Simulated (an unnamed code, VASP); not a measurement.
Sn23O49 at 2 levels of theory: results, times and hardware

The system is a supercell of composition Sn23O49 with a charge of −2 per cell. A run at the HSE06 level (72 atoms, 1×1×1 shifted k mesh) finished in 29 s in the unnamed code, on one NVIDIA GB300 GPU and 8 threads of an Arm Neoverse V2.

Cell: 72 atoms, edges of 9.538, 9.538 and 9.636 Å, angles of 90°, 12.18 Å³ per atom. Single point with forces, populations and analysis of states, run with the unnamed code. Settings: plane waves to 420 eV with PAW; a 1×1×1 shifted k mesh; no spin polarisation; symmetry off. HSE06 took 29 s on one NVIDIA GB300 GPU and 8 threads of an Arm Neoverse V2. Result: gap 3.05 eV, largest force 0.867 eV/Å.

The forces show that the atoms are well away from equilibrium.

The cell is the same as above. Single point with forces and stress, computed with VASP 6.6.1. Settings: plane waves to 520 eV with PAW (O, Sn_d); a 1×1×1 shifted k mesh; no spin polarisation; symmetry off. Result: largest force 0.341 eV/Å.

The HSE06 run was launched with:
    dft run in.yaml --threads 8 --pin off --max-ram 118750MiB --runs-dir r --events-out ev --progress --plain --backend cuda --devices 0,

Times are wall-clock times, each measured once on a shared host, where other jobs can slow it. Other jobs may have used the GPU too. The times of the unnamed code are those of a development build of December 2026. Gaps lie between the cell's highest filled and lowest empty level on the k mesh. Results belong to these settings; their convergence is not shown here.
